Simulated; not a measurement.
# C2H10AlClOSi: results and run times by method

C2H10AlClOSi has 16 atoms, and is taken here as neutral and with spin multiplicity 1. A run at the r²SCAN-D4/def2-SVP level (146 basis functions) needed 1.6 s, on 2 threads of an Intel Xeon 6975P-C (Granite Rapids). Every run below took under ten seconds.

Neighbour distances include: Al–Cl 2.04 Å, Al–Si 2.73 Å, Si–O 1.73 Å, Al–O 1.92 Å. No bond of normal length joins CH4 and CH6AlClOSi, which come within 2.79 Å. Single points, run with an electronic-structure code. Each run used 2 threads of an Intel Xeon 6975P-C (Granite Rapids).
- r²SCAN-D4 (def2-SVP, 146 functions; no search from other starts): 1.6 s; energy −1149.10916 hartree, HOMO–LUMO gap 5.43 eV
- HF (STO-3G, 52 functions): 0.24 s; energy −1133.84564 hartree

No cost ratio is given, since the runs differ in settings.

The r²SCAN-D4/def2-SVP run was launched with `dft run input.yaml --threads 2 --pin off --max-ram 6090MiB --events-out events.jsonl --progress --plain --runs-dir runs`.

Each time is the wall time of a single run on a host shared with other jobs, which makes it rough. The program was a development build of December 2026, and later builds may differ in speed. Unless noted, its times include a search for a lower state from other starts. Results belong to these settings; their convergence is not shown here.
